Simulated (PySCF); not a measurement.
H2F: results and run times by method

H2F has 3 atoms, and is taken here with a charge of +1 and with spin multiplicity 1. A run at the CCSD(T)/aug-cc-pVTZ level (92 basis functions) needed 6.4 s in PySCF, on 1 thread of an Intel Xeon Platinum 8375C (Ice Lake). Every run below took under ten seconds.

Neighbour distances: F–H 0.92 Å. No bond of normal length joins HF and H, which come within 2.74 Å. Single points, computed with PySCF 2.14.0 (with in-house routines). Settings: ma-def2-TZVP (47 functions); density fitting. Hardware for each run: 1 thread of an Arm Neoverse V2.

Method         Energy (hartree)  HOMO–LUMO gap (eV)  Wall time
LDA            −99.87145         0.61                0.43 s
PBE-D3(BJ)     −100.42856        0.48                0.59 s
r²SCAN-D3(BJ)  −100.47205        0.84                0.86 s
HF             −100.07621        9.94                0.07 s
B3LYP-D3(BJ)   −100.51701        2.21                0.26 s
HSE06          −100.42452        1.86                0.45 s
PBE0-D3(BJ)    −100.41525        2.64                0.22 s

No ratio to PBE-D3(BJ) is drawn for the higher levels, because of different settings or a very short run.

Neighbour distances: F–H 0.92 Å. No bond of normal length joins HF and H, which come within 2.74 Å. Single points, run with PySCF 2.14.0 (with in-house routines). Settings: aug-cc-pVTZ (92 functions). Each one ran with 1 thread of an Intel Xeon Platinum 8375C (Ice Lake).

Method   Energy (hartree)  Correlation energy (hartree)  Wall time  Notes
MP2      −100.35666        −0.28208                      0.62 s     1 frozen orbital
CCSD(T)  −100.36533        −0.29075                      6.4 s      1 frozen orbital

No ratio is drawn from the two times, because of a very short run. MP2 gives 97 % of the correlation energy of CCSD(T).

Each time is the wall time of a single run on a shared host, where other jobs can slow it. Results belong to these settings; their convergence is not shown here.
